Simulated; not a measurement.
# Timings for C4H3BrN2O: r²SCAN, CCSD(T) and more

C4H3BrN2O (SMILES O=Cc1c[nH]nc1Br) has 11 atoms, and is taken here as neutral and with spin multiplicity 1. A run at the CCSD(T)/def2-SVP level (145 basis functions) needed 92 s, on 2 threads of an Arm Neoverse V2.

Neighbour distances include: C–Br 1.88 Å, C–O 1.21 Å, N–N 1.35 Å, C–N 1.32 to 1.35 Å. Single points, run with an electronic-structure code. Each one ran with 2 threads of an Arm Neoverse V2.

| Method | Basis | Energy (hartree) | Correlation energy (hartree) | Wall time | Notes |
| --- | --- | --- | --- | --- | --- |
| MP2 | def2-TZVPP (307 functions) | −2911.00871 | −1.52724 | 18 s | 16 frozen orbitals |
| CCSD(T) | def2-SVP (145 functions) | −2910.09853 | −1.32078 | 92 s | 16 frozen orbitals |

No cost ratio is given, since the runs differ in settings.

Another geometry was used too. Neighbour distances include: C–Br 1.86 Å, C–O 1.20 Å, N–N 1.33 Å, C–N 1.31 to 1.34 Å. Single point, run with an electronic-structure code. Settings: def2-SVP (145 functions); no search from other starts. r²SCAN-D4 took 3.6 s on 2 threads of an Arm Neoverse V2. Result: energy −2912.33221 hartree, HOMO–LUMO gap 3.76 eV.

The CCSD(T)/def2-SVP run was launched with `dft run input.yaml --threads 2 --pin off --max-ram 5220MiB --events-out events.jsonl --progress --plain --runs-dir runs`.

Times are wall-clock times, each measured once on a shared host, where other jobs can slow it. The times of the program are those of a development build of December 2026. Unless noted, its times include a search for a lower state from other starts. Results belong to these settings; their convergence is not shown here.
